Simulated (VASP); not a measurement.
# The cost of calculations on HfBO

The system is a crystal of composition HfBO. A relaxation of cell and atoms at the r²SCAN level (6 atoms, 12×12×4 k mesh) finished in 99 min in VASP, with 1 MPI rank on an Intel Xeon Platinum 8481C (Sapphire Rapids).

Starting cell: 6 atoms, space group P6_3/mmc, edges of 3.527, 3.527 and 9.732 Å, angles of 90°, 90° and 120°, 17.47 Å³ per atom. Relaxations of cell and atoms, run with VASP 6.6.1. Settings: a 12×12×4 k mesh; no spin polarisation.
- PBE (plane waves to 600 eV with PAW (B, Hf_pv, O)): 14 min with 1 MPI rank on a virtual AMD Turin; relaxed volume 17.18 Å³/atom, no gap
- r²SCAN (plane waves to 660 eV with PAW (B, Hf_pv, O)): 99 min with 1 MPI rank on an Intel Xeon Platinum 8481C (Sapphire Rapids); relaxed volume 16.94 Å³/atom, no gap

No cost ratio is given, since the runs differ in hardware and settings. The time of r²SCAN includes a first relaxation with PBE, which took 12 min. A busy host probably lengthened the run of PBE.

Each step of the r²SCAN run was launched with `mpirun -np 1 vasp_std > vasp.out`.

Each time is the wall time of a single run on a host shared with other jobs, which makes it rough. Results belong to these settings; their convergence is not shown here.
